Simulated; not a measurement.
Timings for C5H6ClFSi: r²SCAN, CCSD(T) and more

C5H6ClFSi (SMILES FC1C=CC(Cl)=C[SiH2]1) has 14 atoms, and is taken here as neutral and with spin multiplicity 1. A run at the CCSD(T)/def2-SVP level (150 basis functions) took 34 s, on 4 threads of an Arm Neoverse V1.

Neighbour distances include: C–Cl 1.76 Å, Si–C 1.87 to 1.91 Å, C–F 1.40 Å, C–C 1.35 to 1.50 Å. Single points, computed with an electronic-structure code. Hardware for each run: 4 threads of an Arm Neoverse V1.

Method   Basis                       Energy (hartree)  Correlation energy (hartree)  Wall time  Notes
MP2      def2-TZVPP (354 functions)  −1042.14301       −1.34601                      14 s       16 frozen orbitals
CCSD(T)  def2-SVP (150 functions)    −1041.36506       −1.16842                      34 s       16 frozen orbitals

No cost ratio is given, since the runs differ in settings.

Another geometry was used too. Neighbour distances include: C–Cl 1.74 Å, Si–C 1.87 to 1.92 Å, C–F 1.39 Å, C–C 1.33 to 1.49 Å. Single point, run with an electronic-structure code. Settings: def2-SVP (150 functions); no search from other starts. r²SCAN-D4 took 2.4 s on 4 threads of an Arm Neoverse V1. Result: energy −1042.96645 hartree.

The CCSD(T)/def2-SVP run was launched with:
    dft run input.yaml --threads 4 --pin off --max-ram 7830MiB --events-out events.jsonl --progress --plain --runs-dir runs

Each time is the wall time of a single run on a shared host, where other jobs can slow it. The times of the program are those of a development build of December 2026. Unless noted, its times include a search for a lower state from other starts. The results hold for the settings shown, and need not be converged.
